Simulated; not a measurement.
Timings for BSiSbNH8: HF and r²SCAN

BSiSbNH8 (SMILES BN[SiH2][SbH3+]) has 12 atoms, and is taken here with a charge of +1 and with spin multiplicity 1. A run at the r²SCAN-D4/def2-SVP level (112 basis functions) needed 2.4 s, on 2 threads of an Intel Xeon Platinum 8375C (Ice Lake). Every run below took under ten seconds.

Neighbour distances include: Si–Sb 2.67 Å, Si–N 1.72 Å, B–N 1.41 Å, Sb–H 1.65 to 1.66 Å. Single points, run with an electronic-structure code. Hardware for each run: 2 threads of an Intel Xeon Platinum 8375C (Ice Lake).

Method     Basis                     Energy (hartree)  HOMO–LUMO gap (eV)  Wall time  Notes
r²SCAN-D4  def2-SVP (112 functions)  −613.75527        5.45                2.4 s      no search from other starts; core potential
HF         STO-3G (54 functions)     −6619.64453       –                   0.65 s

No ratio is drawn from the two times, since the runs differ in settings.

The r²SCAN-D4/def2-SVP run was launched with:
    dft run input.yaml --threads 2 --pin off --max-ram 4350MiB --events-out events.jsonl --progress --plain --runs-dir runs

Each time is the wall time of a single run on a shared host, where other jobs can slow it. The program was a development build of December 2026, and later builds may differ in speed. Unless noted, its times include a search for a lower state from other starts. The results hold for the settings shown, and need not be converged.
